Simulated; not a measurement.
# Timings for Cu3F3: PBE, CCSD(T) and more

Cu3F3 has 6 atoms, and is taken here as neutral and with spin multiplicity 1. A run at the CCSD(T)/def2-SVP level (135 basis functions) took 24 s, on 4 threads of an Arm Neoverse V1, building on an earlier run. Every run below took under a minute.

Neighbour distances: Cu–Cu 2.41 Å, Cu–F 1.88 to 1.89 Å. Single points, run with an electronic-structure code. Settings: no search from other starts. Hardware for each run: 4 threads of an Arm Neoverse V1.

| Method | Basis | Energy (hartree) | Correlation energy (hartree) | HOMO–LUMO gap (eV) | Dipole (D) | Wall time | Notes |
| --- | --- | --- | --- | --- | --- | --- | --- |
| LDA | def2-TZVP (228 functions) | −5211.26390 | – | 2.56 | – | 1.7 s | started from an earlier run |
| PBE-D4 | def2-TZVP (228 functions) | −5220.41205 | – | 2.54 | – | 3.2 s | started from an earlier run |
| r²SCAN-D4 | def2-TZVP (228 functions) | −5221.26497 | – | 2.86 | 0.01 | 8.0 s | started from an earlier run; also forces |
| HF | 6-31G (108 functions) | −5214.36591 | – | 11.92 | – | 1.1 s |  |
| B3LYP-D4 | 6-31G (108 functions) | −5220.47376 | – | 4.02 | – | 2.6 s |  |
| HSE06-D4 | def2-TZVP (228 functions) | −5220.36284 | – | 4.40 | – | 7.0 s | started from an earlier run |
| PBE0-D4 | def2-TZVP (228 functions) | −5220.38399 | – | 5.19 | – | 8.5 s | started from an earlier run |
| MP2 | def2-TZVP (228 functions) | −5217.47321 | −2.09099 | – | – | 6.5 s | 30 frozen orbitals; started from an earlier run |
| RPA@PBE | def2-TZVP (228 functions) | −5217.93318 | −2.74552 | – | – | 9.0 s | 30 frozen orbitals; started from an earlier run |
| CCSD(T) | def2-SVP (135 functions) | −5215.81258 | −1.47849 | – | – | 24 s | 30 frozen orbitals; started from an earlier run |

At the same numerical settings on the same kind of machine, B3LYP-D4/6-31G took about 2.4 times as long as HF/6-31G. No ratio to HF/6-31G is drawn for the other higher levels, since the runs differ in settings.

The CCSD(T)/def2-SVP run was launched with `dft run in.yaml --threads 4 --pin off --events-out ev --progress --plain --max-ram 4787MiB`.

Each time is the wall time of a single run on a shared host, where other jobs can slow it. The times of the program are those of a development build of December 2026. Results belong to these settings; their convergence is not shown here.
